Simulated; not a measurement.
# Timings for Li2I3: PBE, CCSD(T) and more

Li2I3 has 5 atoms, and is taken here with a charge of −1 and with spin multiplicity 1. A run at the CCSD(T)/def2-SVPD level (129 basis functions) finished in 31 s, on 4 threads of an Arm Neoverse V1, building on an earlier run. Every run below took under a minute.

Neighbour distances: Li–I 2.53 to 2.93 Å, Li–Li 3.11 Å. Single points, run with an electronic-structure code. Settings: no search from other starts; core potential; started from an earlier run. Each one ran with 4 threads of an Arm Neoverse V1.

| Method | Basis | Energy (hartree) | Correlation energy (hartree) | HOMO–LUMO gap (eV) | Wall time | Notes |
| --- | --- | --- | --- | --- | --- | --- |
| BLYP-D4 | def2-TZVPD (211 functions) | −908.35768 | – | 2.79 | 2.9 s |  |
| PBE-D4 | def2-TZVPD (211 functions) | −908.43850 | – | 2.94 | 2.9 s | also forces |
| r²SCAN-D4 | def2-TZVPD (211 functions) | −908.86765 | – | 3.65 | 4.6 s |  |
| HF | def2-TZVPD (211 functions) | −905.24908 | – | 7.70 | 3.4 s |  |
| B3LYP-D4 | def2-TZVPD (211 functions) | −908.84035 | – | 3.99 | 4.1 s |  |
| PBE0-D4 | def2-TZVPD (211 functions) | −908.53248 | – | 4.42 | 4.3 s |  |
| MP2 | def2-TZVPD (211 functions) | −906.82994 | −1.58084 | – | 3.6 s | 12 frozen orbitals |
| CCSD(T) | def2-SVPD (129 functions) | −905.66228 | −0.44042 | – | 31 s | 12 frozen orbitals |

No ratio to PBE-D4/def2-TZVPD is drawn for the higher levels, since the runs differ in settings.

The CCSD(T)/def2-SVPD run was launched with `dft run in.yaml --threads 4 --pin off --events-out ev --progress --plain --max-ram 4787MiB`.

Each time is the wall time of a single run on a host shared with other jobs, which makes it rough. The program was a development build of December 2026, and later builds may differ in speed. Results belong to these settings; their convergence is not shown here.
